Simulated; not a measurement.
# What HF and r²SCAN cost for C4H3BF2S

C4H3BF2S (SMILES CC(=S)C#CB(F)F) has 11 atoms, and is taken here as neutral and with spin multiplicity 1. A run at the r²SCAN-D4/def2-SVP level (131 basis functions) finished in 1.6 s, on 4 threads of an Arm Neoverse V1. Every run below took under ten seconds.

Neighbour distances include: C–S 1.64 Å, B–F 1.31 to 1.32 Å, C–C 1.21 to 1.49 Å, B–C 1.51 Å. Single points, computed with an electronic-structure code. Each run used 4 threads of an Arm Neoverse V1.
- r²SCAN-D4 (def2-SVP, 131 functions; no search from other starts): 1.6 s; energy −776.38383 hartree
- HF (STO-3G, 47 functions): 0.16 s; energy −765.00957 hartree

No ratio is drawn from the two times, since the runs differ in settings.

The r²SCAN-D4/def2-SVP run was launched with `dft run input.yaml --threads 4 --pin off --max-ram 7830MiB --events-out events.jsonl --progress --plain --runs-dir runs`.

Times are wall-clock times, each measured once on a host shared with other jobs, which makes it rough. The times of the program are those of a development build of December 2026. Unless noted, its times include a search for a lower state from other starts. The results hold for the settings shown, and need not be converged.
